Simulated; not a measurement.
# Timings for CH10OSi2: PBE, CCSD(T) and more

CH10OSi2 has 14 atoms, and is taken here as neutral and with spin multiplicity 1. A run at the CCSD(T)/def2-TZVPP level (286 basis functions) needed 37 s, on 8 threads of an Intel Xeon 6975P-C (Granite Rapids). Every run below took under a minute.

Neighbour distances include: Si–Si 2.34 Å, Si–O 1.65 Å, C–O 1.41 Å, Si–H 1.49 Å. No bond of normal length joins CH8OSi2 and H2, which come within 2.55 Å. The geometry need not be a minimum. Single points, run with an electronic-structure code. Each run used 8 threads of an Intel Xeon 6975P-C (Granite Rapids).

| Method | Basis | Energy (hartree) | Correlation energy (hartree) | HOMO–LUMO gap (eV) | Wall time | Notes |
| --- | --- | --- | --- | --- | --- | --- |
| LDA | def2-TZVPP (286 functions) | −695.05877 | – | – | 0.70 s |  |
| PBE-D4 | def2-TZVPP (286 functions) | −697.93476 | – | – | 0.95 s |  |
| B97M-V | def2-TZVPP (286 functions) | −698.21334 | – | – | 3.3 s |  |
| r²SCAN-D4 | def2-TZVPP (286 functions) | −698.26428 | – | – | 1.6 s |  |
| HF | STO-3G (38 functions) | −688.24525 | – | – | 0.10 s |  |
| B3LYP-D4 | def2-TZVPP (286 functions) | −698.45819 | – | – | 1.6 s |  |
| PBE0-D4 | def2-TZVPP (286 functions) | −698.00646 | – | 7.92 | 1.5 s |  |
| ωB97M-V | def2-TZVPP (286 functions) | −698.26480 | – | – | 3.8 s |  |
| PBE-QIDH | def2-TZVPP (286 functions) | −697.81602 | – | – | 3.1 s | 12 frozen orbitals |
| MP2 | def2-QZVPP (554 functions) | −697.25442 | −0.74989 | – | 11 s | 12 frozen orbitals |
| RPA@PBE | def2-TZVPP (286 functions) | −697.67953 | −1.25888 | – | 2.7 s | 12 frozen orbitals |
| CCSD(T) | def2-TZVPP (286 functions) | −697.26961 | −0.78953 | – | 37 s | 12 frozen orbitals |

On like hardware and at like settings, PBE-QIDH/def2-TZVPP took about as long as B97M-V/def2-TZVPP, RPA@PBE/def2-TZVPP about 0.82 times as long and CCSD(T)/def2-TZVPP about 11 times as long. A ratio under one can come from fewer iterations or a quieter host. No ratio to B97M-V/def2-TZVPP is drawn for MP2/def2-QZVPP, since the runs differ in settings.

The CCSD(T)/def2-TZVPP run was launched with `dft run in.yaml --threads 8 --pin off --events-out ev --progress --plain --max-ram 19148MiB`.

Times are wall-clock times, each measured once on a host shared with other jobs, which makes it rough. The times of the program are those of a development build of December 2026. Unless noted, its times include a search for a lower state from other starts. The results hold for the settings shown, and need not be converged.
